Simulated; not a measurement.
# The cost of calculations on C4H7NSSi

C4H7NSSi (SMILES Cc1csc([SiH3])n1) has 14 atoms, and is taken here as neutral and with spin multiplicity 1. A run at the CCSD(T)/def2-SVP level (141 basis functions) finished in 82 s, on 2 threads of an AMD EPYC (Zen 3).

Neighbour distances include: C–S 1.72 to 1.76 Å, Si–C 1.89 Å, C–N 1.31 to 1.37 Å, C–C 1.38 to 1.50 Å. Single points, computed with an electronic-structure code. Hardware for each run: 2 threads of an AMD EPYC (Zen 3).
- MP2 (def2-TZVPP, 337 functions; 15 frozen orbitals): 42 s; energy −897.69470 hartree, correlation energy −1.14928 hartree
- CCSD(T) (def2-SVP, 141 functions; 15 frozen orbitals): 82 s; energy −897.09645 hartree, correlation energy −1.02814 hartree

No ratio is drawn from the two times, since the runs differ in settings.

Another geometry was used too. Neighbour distances include: C–S 1.72 to 1.76 Å, Si–C 1.88 Å, C–N 1.29 to 1.36 Å, C–C 1.36 to 1.49 Å. Single point, run with an electronic-structure code. Settings: def2-SVP (141 functions); no search from other starts. r²SCAN-D4 took 8.1 s on 2 threads of an AMD EPYC (Zen 3). Result: energy −898.52157 hartree, HOMO–LUMO gap 4.44 eV.

The CCSD(T)/def2-SVP run was launched with `dft run input.yaml --threads 2 --pin off --max-ram 5220MiB --events-out events.jsonl --progress --plain --runs-dir runs`.

Each time is the wall time of a single run on a host shared with other jobs, which makes it rough. The times of the program are those of a development build of December 2026. Unless noted, its times include a search for a lower state from other starts. Results belong to these settings; their convergence is not shown here.
